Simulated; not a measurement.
# Timings for CH2FLiOTe: HF and r²SCAN

CH2FLiOTe has 7 atoms, and is taken here as neutral and with spin multiplicity 1. A run at the r²SCAN-D4/def2-SVP level (87 basis functions) needed 5.7 s, on 1 thread of an Intel Xeon at 2.5 GHz (Skylake/Cascade Lake). Every run below took under ten seconds.

Neighbour distances include: Te–F 2.10 Å, C–Te 2.04 Å, Li–Te 2.84 Å, C–O 1.23 Å. Single points, run with an electronic-structure code. Each one ran with 1 thread of an Intel Xeon at 2.5 GHz (Skylake/Cascade Lake).
- r²SCAN-D4 (def2-SVP, 87 functions; no search from other starts; core potential): 5.7 s; energy −489.73749 hartree
- HF (STO-3G, 49 functions): 2.0 s; energy −6764.81163 hartree

No cost ratio is given, since the runs differ in settings.

The r²SCAN-D4/def2-SVP run was launched with `dft run input.yaml --threads 1 --pin off --max-ram 2610MiB --events-out events.jsonl --progress --plain --runs-dir runs`.

Each time is the wall time of a single run on a host shared with other jobs, which makes it rough. The program was a development build of December 2026, and later builds may differ in speed. Unless noted, its times include a search for a lower state from other starts. Results belong to these settings; their convergence is not shown here.
